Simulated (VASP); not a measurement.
# How long does r²SCAN take for W8?

The system is a disordered cell of composition W8. A run at the r²SCAN level (8 atoms, 3×4×4 shifted k mesh) finished in 8.8 min in VASP, with 1 MPI rank on an Intel Xeon 6975P-C (Granite Rapids). Every run below took under ten minutes.

Cell: 8 atoms, edges of 5.828, 5.086 and 4.884 Å, angles of 94°, 78.8° and 97.1°, 17.60 Å³ per atom. Single point with forces and stress, computed with VASP 6.6.1. Settings: plane waves to 400 eV with PAW (W_sv); a 3×3×3 k mesh; no spin polarisation. PBEsol took 2.4 min with 1 MPI rank on an Intel Xeon Platinum 8481C (Sapphire Rapids). Result: no gap, pressure 3.7 GPa, largest force 3.216 eV/Å.

The forces show that the atoms are well away from equilibrium.

Another structure of this composition: 8 atoms, edges of 5.989, 5.227 and 5.020 Å, angles of 94°, 78.8° and 97.1°, 19.10 Å³ per atom. Single point with forces and stress, computed with VASP 6.6.1. Settings: plane waves to 520 eV with PAW (W_sv); a 3×4×4 shifted k mesh; no spin polarisation. r²SCAN took 8.8 min with 1 MPI rank on an Intel Xeon 6975P-C (Granite Rapids). Result: no gap, pressure −11.2 GPa, largest force 2.439 eV/Å.

The forces show that the atoms are well away from equilibrium.

The r²SCAN run was launched with `mpirun -np 1 vasp_std > vasp.out`.

Each time is the wall time of a single run on a host shared with other jobs, which makes it rough. The results hold for the settings shown, and need not be converged.
